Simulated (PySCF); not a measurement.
# The cost of calculations on TmH3O3

TmH3O3 has 7 atoms, and is taken here as neutral and with spin multiplicity 1. A run at the ωB97X level (90 basis functions) finished in 12 s in PySCF, on 2 threads of an Intel Xeon Platinum 8259CL (Cascade Lake), building on an earlier run. Every run below took under a minute.

Neighbour distances: Tm–O 2.01 Å, O–H 0.95 Å. Single points with forces, run with PySCF 2.14.0. Settings: Tm lcecp-1-SVP with ECP58, O def2-SVP, H def2-SVP (90 functions); density fitting; 12 f electrons in the core, outside the multiplicity; started from an earlier run. Hardware for each run: 2 threads of an Intel Xeon Platinum 8259CL (Cascade Lake).

| Method | Energy (hartree) | HOMO–LUMO gap (eV) | Dipole (D) | Wall time |
| --- | --- | --- | --- | --- |
| TPSS | −266.33571 | 4.30 | 0.01 | 14 s |
| ωB97X | −266.26882 | 10.66 | 0.01 | 12 s |

No ratio is drawn from the two times, because of a start from an earlier run.

The ωB97X run was launched with `OMP_NUM_THREADS=2 python run.py`.

Each time is the wall time of a single run on a shared host, where other jobs can slow it. The results hold for the settings shown, and need not be converged.
